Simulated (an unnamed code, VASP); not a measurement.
What PBE and r²SCAN cost for KHgF3

The system is a crystal of composition KHgF3. A run at the r²SCAN level (10 atoms, 6×6×6 k mesh) finished in 24 s in the unnamed code, on 1 thread of an Intel Xeon 6975P-C (Granite Rapids).

Cell: 10 atoms, space group R-3, edges of 6.771 Å, angles of 55.2°, 19.49 Å³ per atom. Single points, run with the unnamed code. Settings: a 6×6×6 k mesh; no spin polarisation. Hardware for each run: 1 thread of an Intel Xeon 6975P-C (Granite Rapids).

Method  Basis        Gap (eV)  Pressure (GPa)  Largest force (eV/Å)  Wall time  Notes
PBE     PAW, 420 eV  2.23      –               –                     16 s       started from an earlier run; also analysis of states
r²SCAN  PAW, 500 eV  2.70      −2.6            0.192                 24 s       also forces and stress

No ratio is drawn from the two times, since the runs differ in settings.

Starting cell: 10 atoms, space group R-3, edges of 6.637 Å, angles of 55.2°, 18.38 Å³ per atom. Relaxation of cell and atoms, computed with VASP 6.6.1. Settings: plane waves to 660 eV with PAW (F, Hg, K_sv); a 4×4×4 k mesh; no spin polarisation; r²SCAN+rVV10. Result: relaxed volume 17.99 Å³/atom, gap 2.63 eV.

r²SCAN+rVV10 includes a first relaxation with PBE.

The r²SCAN run was launched with:
    dft run input.yaml --threads 1 --pin off --max-ram 2560MiB --backend cpu --events-out ev --progress --plain --runs-dir out

Each time is the wall time of a single run on a shared host, where other jobs can slow it. The unnamed code was a development build of December 2026, and later builds may differ in speed. Gaps are read on the k mesh, which can miss the band edges. Results belong to these settings; their convergence is not shown here.
